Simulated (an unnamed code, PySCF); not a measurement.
# C4H6O2 at 2 levels of theory: results, times and hardware

C4H6O2 has 12 atoms, and is taken here with a charge of −1 and with spin multiplicity 2. A run at the ωB97X-D3(BJ)/ma-def2-TZVP level (246 basis functions) needed 13 s in PySCF, on 1 thread of an AMD EPYC 9R45 (Zen 5).

Neighbour distances: C–O 1.21 to 1.42 Å, C–C 1.33 to 1.48 Å, C–H 1.09 to 1.10 Å. Single point, run with PySCF 2.14.0 (with in-house routines). Settings: ma-def2-TZVP (246 functions); unrestricted; density fitting. ωB97X-D3(BJ) took 13 s on 1 thread of an AMD EPYC 9R45 (Zen 5). Result: energy −306.67167 hartree.

The highest filled level lies above zero in at least one run, where the extra charge is then held only by the finite basis.

Another geometry was used too. Neighbour distances: C–O 1.20 to 1.42 Å, C–C 1.33 to 1.48 Å, C–H 1.08 to 1.09 Å. Single point, computed with the unnamed code. Settings: aug-cc-pVDZ (192 functions); unrestricted; wPBEh. Result: energy −306.17441 hartree.

Each time is the wall time of a single run on a shared host, where other jobs can slow it. The unnamed code was a development build of December 2026. Results belong to these settings; their convergence is not shown here.
